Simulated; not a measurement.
ZnAl15HO24 at 3 levels of theory: results, times and hardware

The system is a supercell of composition ZnAl15HO24 with a charge of +1 per cell. A run at the HSE06 level (41 atoms, 1×1×1 shifted k mesh) needed 69 s, on 8 threads of an Arm Neoverse V2, building on an earlier run. Every run below took under five minutes.

Cell: 41 atoms, edges of 5.181, 10.361 and 10.361 Å, angles of 55.3°, 8.54 Å³ per atom. Single points with forces, computed with an electronic-structure code. Settings: a 1×1×1 shifted k mesh; spin-polarised; total moment held. Hardware for each run: 8 threads of an Arm Neoverse V2.

Method  Basis                         Gap (eV)  Largest force (eV/Å)  Net moment (μB)  Wall time  Notes
PBE     PAW (an earlier set), 550 eV  0.25      0.023                 1.00             7.3 s
r²SCAN  PAW (an earlier set), 500 eV  0.31      0.450                 1.00             11 s
HSE06   PAW (an earlier set), 420 eV  0.97      0.575                 1.00             69 s       started from an earlier run; also populations, field gradients and analysis of states

No ratio to PBE is drawn for r²SCAN or HSE06, since the runs differ in settings. At one k point in this cell, the results of HSE06 may be off.

The HSE06 run was launched with:
    dft run input.yaml --threads 8 --pin off --max-ram 19783MiB --backend cpu --events-out ev --progress --plain --runs-dir out

Each time is the wall time of a single run on a shared host, where other jobs can slow it. The program was a development build of December 2026, and later builds may differ in speed. With spin, its times can include a search for a lower state. Gaps lie between the cell's highest filled and lowest empty level on the k mesh. The 1×1×1 mesh is coarse, and a denser one would cost more. Results belong to these settings; their convergence is not shown here.
